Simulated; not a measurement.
TaGa31P32 at 2 levels of theory: results, times and hardware

The system is a supercell of composition TaGa31P32 with a charge of +1 per cell. A run at the HSE06 level (64 atoms, 1×1×1 shifted k mesh) needed 48 s, on one NVIDIA GB200 GPU and 8 threads of an Arm Neoverse V2.

Cell: 64 atoms, edges of 10.877 Å, angles of 90°, 20.11 Å³ per atom. Single point with forces, populations and analysis of states, run with an electronic-structure code. Settings: plane waves to 420 eV with PAW; a 1×1×1 shifted k mesh; spin-polarised; symmetry off. HSE06 took 48 s on one NVIDIA GB200 GPU and 8 threads of an Arm Neoverse V2. Result: largest force 0.298 eV/Å.

At one k point in this cell, the results of HSE06 may be off.

Starting cell: 64 atoms, edges of 10.877 Å, angles of 90°, 20.11 Å³ per atom. Its atoms' positions may differ from those above. Relaxation of the atoms, computed with an electronic-structure code. Further output: populations. Settings: plane waves to 420 eV with PAW; a 1×1×1 shifted k mesh; spin-polarised; symmetry off. PBEsol took 9.3 s on one NVIDIA GB200 GPU and 8 threads of an Arm Neoverse V2. Result: gap 0.03 eV, net moment 1.00 μB.

The HSE06 run was launched with:
    dft run in.yaml --threads 8 --pin off --max-ram 118750MiB --runs-dir r --events-out ev --progress --plain --backend cuda --devices 0, --max-vram 170GiB

Times are wall-clock times, each measured once on a shared host, where other jobs can slow it. Other jobs may have used the GPU too. The program was a development build of December 2026, and later builds may differ in speed. With spin, its times can include a search for a lower state. Gaps lie between the cell's highest filled and lowest empty level on the k mesh. The results hold for the settings shown, and need not be converged.
